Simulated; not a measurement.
# CH5ClNOTa at 2 levels of theory: results, times and hardware

CH5ClNOTa (SMILES [CH3][Ta](=[NH])([OH])[Cl]) has 10 atoms, and is taken here as neutral and with spin multiplicity 3, which need not be its ground state. A run at the HSE06-D3(BJ)-ATM/def2-TZVPP level (261 basis functions) took 35 s, on 4 threads of an Arm Neoverse V1. Every run below took under a minute.

Neighbour distances include: Ta–Cl 2.32 Å, Ta–O 1.90 Å, Ta–N 1.76 Å, Ta–C 2.15 Å. Single point with forces, run with an electronic-structure code. Settings: def2-TZVPP (261 functions); unrestricted; core potential. HSE06-D3(BJ)-ATM took 35 s on 4 threads of an Arm Neoverse V1. Result: energy −688.04946 hartree, dipole 2.67 D.

Another geometry was used too. Neighbour distances include: Ta–Cl 2.13 Å, Ta–O 2.00 Å, Ta–N 1.66 Å, Ta–C 2.25 Å. No bond of normal length joins CH4ClNOTa and H, which come within 1.40 Å. The geometry need not be a minimum. Single point, run with an electronic-structure code. Settings: def2-mTZVP (135 functions); unrestricted; core potential. SVWN5 took 7.5 s on 4 threads of an Arm Neoverse V1. Result: energy −685.30362 hartree.

The HSE06-D3(BJ)-ATM/def2-TZVPP run was launched with `dft run in.yaml --threads 4 --pin off --events-out ev --progress --plain --max-ram 10444MiB`.

Times are wall-clock times, each measured once on a host shared with other jobs, which makes it rough. The program was a development build of December 2026, and later builds may differ in speed. Unless noted, its times include a search for a lower state from other starts. Results belong to these settings; their convergence is not shown here.
